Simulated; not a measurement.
What r²SCAN and CCSD(T) cost for C5H5BO2

C5H5BO2 (SMILES Bc1coc(C=O)c1) has 13 atoms, and is taken here as neutral and with spin multiplicity 1. A run at the CCSD(T)/def2-SVP level (137 basis functions) needed 77 s, on 2 threads of an Intel Xeon at 2.5 GHz (Skylake/Cascade Lake).

Neighbour distances include: C–O 1.21 to 1.37 Å, C–C 1.37 to 1.46 Å, B–C 1.53 Å, C–H 1.09 to 1.12 Å. Single points, computed with an electronic-structure code. Hardware for each run: 2 threads of an Intel Xeon at 2.5 GHz (Skylake/Cascade Lake).

Method   Basis                       Energy (hartree)  Correlation energy (hartree)  Wall time  Notes
MP2      def2-TZVPP (318 functions)  −368.08845        −1.33013                      37 s       8 frozen orbitals
CCSD(T)  def2-SVP (137 functions)    −367.50406        −1.16579                      77 s       8 frozen orbitals

No ratio is drawn from the two times, since the runs differ in settings.

Another geometry was used too. Neighbour distances include: C–O 1.21 to 1.36 Å, C–C 1.37 to 1.45 Å, B–C 1.53 Å, C–H 1.07 to 1.11 Å. Single point, run with an electronic-structure code. Settings: def2-SVP (137 functions); no search from other starts. r²SCAN-D4 took 11 s on 2 threads of an Intel Xeon at 2.5 GHz (Skylake/Cascade Lake). Result: energy −368.31163 hartree, HOMO–LUMO gap 3.51 eV.

The CCSD(T)/def2-SVP run was launched with:
    dft run input.yaml --threads 2 --pin off --max-ram 5220MiB --events-out events.jsonl --progress --plain --runs-dir runs

Times are wall-clock times, each measured once on a host shared with other jobs, which makes it rough. The program was a development build of December 2026, and later builds may differ in speed. Unless noted, its times include a search for a lower state from other starts. Results belong to these settings; their convergence is not shown here.
